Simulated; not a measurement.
# Timings for C3H2NNa: r²SCAN, CCSD(T) and more

C3H2NNa (SMILES N#CC=[CH][Na]) has 7 atoms, and is taken here as neutral and with spin multiplicity 1. A run at the CCSD(T)/def2-SVP level (81 basis functions) finished in 4.5 s, on 1 thread of an Intel Xeon 6975P-C (Granite Rapids). Every run below took under ten seconds.

Neighbour distances: Na–C 2.29 Å, C–N 1.16 Å, C–C 1.35 to 1.44 Å, C–H 1.10 to 1.11 Å. Single points, run with an electronic-structure code. Each run used 1 thread of an Intel Xeon 6975P-C (Granite Rapids).
- MP2 (def2-TZVPP, 184 functions; 5 frozen orbitals): 4.5 s; energy −331.89956 hartree, correlation energy −0.82583 hartree
- CCSD(T) (def2-SVP, 81 functions; 5 frozen orbitals): 4.5 s; energy −331.41321 hartree, correlation energy −0.59251 hartree

No ratio is drawn from the two times, since the runs differ in settings.

Another geometry was used too. Neighbour distances: Na–C 2.28 Å, C–N 1.15 Å, C–C 1.34 to 1.41 Å, C–H 1.09 to 1.10 Å. Single point, run with an electronic-structure code. Settings: def2-SVP (81 functions); no search from other starts. r²SCAN-D4 took 1.2 s on 1 thread of an Intel Xeon 6975P-C (Granite Rapids). Result: energy −332.17652 hartree.

The CCSD(T)/def2-SVP run was launched with `dft run input.yaml --threads 1 --pin off --max-ram 2610MiB --events-out events.jsonl --progress --plain --runs-dir runs`.

Times are wall-clock times, each measured once on a shared host, where other jobs can slow it. The times of the program are those of a development build of December 2026. Unless noted, its times include a search for a lower state from other starts. The results hold for the settings shown, and need not be converged.
